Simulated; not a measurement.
C5H6SSe: results and run times by method

C5H6SSe (SMILES c1[se]sc1C1CC1) has 13 atoms, and is taken here as neutral and with spin multiplicity 1. A run at the r²SCAN-D4/def2-SVP level (150 basis functions) finished in 0.90 s, on 4 threads of an AMD EPYC 9R45 (Zen 5). Every run below took under ten seconds.

Neighbour distances include: Se–S 2.22 Å, C–Se 1.90 Å, C–S 1.77 Å, C–C 1.34 to 1.51 Å. Single points, run with an electronic-structure code. Each run used 4 threads of an AMD EPYC 9R45 (Zen 5).

Method     Basis                     Energy (hartree)  Wall time  Notes
r²SCAN-D4  def2-SVP (150 functions)  −2993.11720       0.90 s     no search from other starts
HF         STO-3G (58 functions)     −2957.19072       0.16 s

No ratio is drawn from the two times, since the runs differ in settings.

The r²SCAN-D4/def2-SVP run was launched with:
    dft run input.yaml --threads 4 --pin off --max-ram 7830MiB --events-out events.jsonl --progress --plain --runs-dir runs

Each time is the wall time of a single run on a shared host, where other jobs can slow it. The program was a development build of December 2026, and later builds may differ in speed. Unless noted, its times include a search for a lower state from other starts. Results belong to these settings; their convergence is not shown here.
